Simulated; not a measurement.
# WH2S2O2: results and run times by method

WH2S2O2 has 7 atoms, and is taken here with a charge of −1 and with spin multiplicity 2. A run at the PBE0-D4/def2-TZVPD level (233 basis functions) finished in 24 s, on 4 threads of an Arm Neoverse V2, building on an earlier run. Every run below took under a minute.

Neighbour distances: W–S 2.14 Å, W–O 1.88 Å, O–H 0.97 Å. Single points, run with an electronic-structure code. Settings: def2-TZVPD (233 functions); unrestricted; no search from other starts; core potential; started from an earlier run. Hardware for each run: 4 threads of an Arm Neoverse V2.

| Method | Energy (hartree) | Wall time |
| --- | --- | --- |
| PBE-D4 | −1015.03716 | 7.0 s |
| r²SCAN-D4 | −1015.39222 | 15 s |
| PBE0-D4 | −1015.02804 | 24 s |

No ratio to PBE-D4 is drawn for r²SCAN-D4 or PBE0-D4, because of a start from an earlier run. The highest filled level lies above zero in at least one run, where the extra charge is then held only by the finite basis.

The PBE0-D4 run was launched with `dft run in.yaml --threads 4 --pin off --events-out ev --progress --plain --max-ram 3916MiB`.

Times are wall-clock times, each measured once on a shared host, where other jobs can slow it. The program was a development build of December 2026, and later builds may differ in speed. The results hold for the settings shown, and need not be converged.
